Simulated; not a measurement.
# What r²SCAN and CCSD(T) cost for C4H7BrF2

C4H7BrF2 (SMILES CCC(F)(F)CBr) has 14 atoms, and is taken here as neutral and with spin multiplicity 1. A run at the CCSD(T)/def2-SVP level (151 basis functions) needed 46 s, on 4 threads of an Arm Neoverse V2. Every run below took under a minute.

Neighbour distances: C–Br 1.94 Å, C–F 1.36 to 1.38 Å, C–C 1.51 to 1.52 Å, C–H 1.10 Å. Single points, computed with an electronic-structure code. Each one ran with 4 threads of an Arm Neoverse V2.

| Method | Basis | Energy (hartree) | Correlation energy (hartree) | Wall time | Notes |
| --- | --- | --- | --- | --- | --- |
| MP2 | def2-TZVPP (332 functions) | −2928.46000 | −1.45984 | 8.7 s | 15 frozen orbitals |
| CCSD(T) | def2-SVP (151 functions) | −2927.50680 | −1.24417 | 46 s | 15 frozen orbitals |

No ratio is drawn from the two times, since the runs differ in settings.

Another geometry was used too. Neighbour distances: C–Br 1.93 Å, C–F 1.36 to 1.37 Å, C–C 1.52 to 1.53 Å, C–H 1.09 Å. Single point, run with an electronic-structure code. Settings: def2-SVP (151 functions); no search from other starts. r²SCAN-D4 took 1.8 s on 4 threads of an Arm Neoverse V2. Result: energy −2929.72372 hartree.

The CCSD(T)/def2-SVP run was launched with `dft run input.yaml --threads 4 --pin off --max-ram 7830MiB --events-out events.jsonl --progress --plain --runs-dir runs`.

Each time is the wall time of a single run on a host shared with other jobs, which makes it rough. The program was a development build of December 2026, and later builds may differ in speed. Unless noted, its times include a search for a lower state from other starts. Results belong to these settings; their convergence is not shown here.
